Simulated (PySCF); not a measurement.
# Timings for SiPH5: HF, CCSD(T) and more

SiPH5 (SMILES [SiH2]=[PH3]) has 7 atoms, and is taken here as neutral and with spin multiplicity 1. A run at the CCSD(T)/ma-def2-TZVP level (112 basis functions) took 14 s in PySCF, on 1 thread of an Intel Xeon 6975P-C (Granite Rapids).

Neighbour distances: Si–P 2.31 Å, P–H 1.42 to 1.43 Å, Si–H 1.53 Å. Single points, run with PySCF 2.14.0 (with in-house routines). Settings: ma-def2-TZVP (112 functions). Hardware for each run: 1 thread of an Intel Xeon 6975P-C (Granite Rapids).
- HF (density fitting): 0.40 s; energy −632.53545 hartree, HOMO–LUMO gap 8.87 eV, dipole 4.14 D
- PBE0-D3(BJ) (density fitting): 1.2 s; energy −633.55631 hartree, HOMO–LUMO gap 5.15 eV, dipole 3.65 D
- MP2 (10 frozen orbitals): 1.6 s; energy −632.81451 hartree, correlation energy −0.27905 hartree
- CCSD(T) (10 frozen orbitals): 14 s; energy −632.87705 hartree, correlation energy −0.34159 hartree

No ratio to HF is drawn for PBE0-D3(BJ), MP2 or CCSD(T), because of different settings or a very short run. MP2 gives 82 % of the correlation energy of CCSD(T).

Each time is the wall time of a single run on a host shared with other jobs, which makes it rough. Results belong to these settings; their convergence is not shown here.
